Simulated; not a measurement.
# The cost of calculations on C2H6KO

C2H6KO (SMILES CCO.[K+]) has 10 atoms, and is taken here with a charge of +1 and with spin multiplicity 1. A run at the CCSD(T)/def2-TZVPPD level (252 basis functions) needed 1.9 min, on 4 threads of an Arm Neoverse V2. Every run below took under five minutes.

Neighbour distances: C–O 1.44 Å, C–C 1.51 Å, O–H 0.96 Å, C–H 1.09 Å. No bond of normal length joins K and C2H6O, which come within 5.15 Å. Single points, run with an electronic-structure code. Settings: def2-TZVPPD (252 functions). Hardware for each run: 4 threads of an Arm Neoverse V2.
- PBE-D4: 2.0 s; energy −754.45045 hartree
- r²SCAN-D4: 4.0 s; energy −754.73930 hartree
- B3LYP-D4: 2.5 s; energy −754.88987 hartree
- PBE0-D4: 2.5 s; energy −754.51542 hartree, HOMO–LUMO gap 5.11 eV
- ωB97M-V: 8.5 s; energy −754.76229 hartree
- CCSD(T) (8 frozen orbitals): 1.9 min; energy −753.98297 hartree, correlation energy −0.81923 hartree

At the same numerical settings on the same kind of machine, r²SCAN-D4 took about 2.0 times as long as PBE-D4, ωB97M-V about 4.3 times and CCSD(T) about 58 times.

The CCSD(T) run was launched with `dft run in.yaml --threads 4 --pin off --events-out ev --progress --plain --max-ram 9574MiB`.

Times are wall-clock times, each measured once on a host shared with other jobs, which makes it rough. The program was a development build of December 2026, and later builds may differ in speed. Unless noted, its times include a search for a lower state from other starts. The results hold for the settings shown, and need not be converged.
